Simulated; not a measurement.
# What PBEsol and HSE06 cost for Mg23NiF48

The system is a supercell of composition Mg23NiF48. A run at the HSE06 level (72 atoms, 1×1×1 shifted k mesh) needed 22 s, on one NVIDIA GB200 GPU and 8 threads of an Arm Neoverse V2. Every run below took under a minute.

Cell: 72 atoms, edges of 9.277, 9.277 and 9.187 Å, angles of 90°, 10.98 Å³ per atom. Single point with forces, populations and analysis of states, computed with an electronic-structure code. Settings: plane waves to 420 eV with PAW; a 1×1×1 shifted k mesh; no spin polarisation; symmetry off. HSE06 took 22 s on one NVIDIA GB200 GPU and 8 threads of an Arm Neoverse V2. Result: gap 4.22 eV, largest force 0.131 eV/Å.

Starting cell: 72 atoms, edges of 9.277, 9.277 and 9.187 Å, angles of 90°, 10.98 Å³ per atom. Its atoms' positions may differ from those above. Relaxation of the atoms, run with an electronic-structure code. Further output: populations. Settings: plane waves to 420 eV with PAW; a 1×1×1 shifted k mesh; no spin polarisation; symmetry off. PBEsol took 4.8 s on one NVIDIA GB200 GPU and 8 threads of an Arm Neoverse V2. Result: no gap.

The HSE06 run was launched with `dft run in.yaml --threads 8 --pin off --max-ram 118750MiB --runs-dir r --events-out ev --progress --plain --backend cuda --devices 0, --max-vram 170GiB`.

Each time is the wall time of a single run on a host shared with other jobs, which makes it rough. Other jobs may have used the GPU too. The program was a development build of December 2026, and later builds may differ in speed. Gaps lie between the cell's highest filled and lowest empty level on the k mesh. The 1×1×1 mesh is coarse, and a denser one would cost more. Results belong to these settings; their convergence is not shown here.
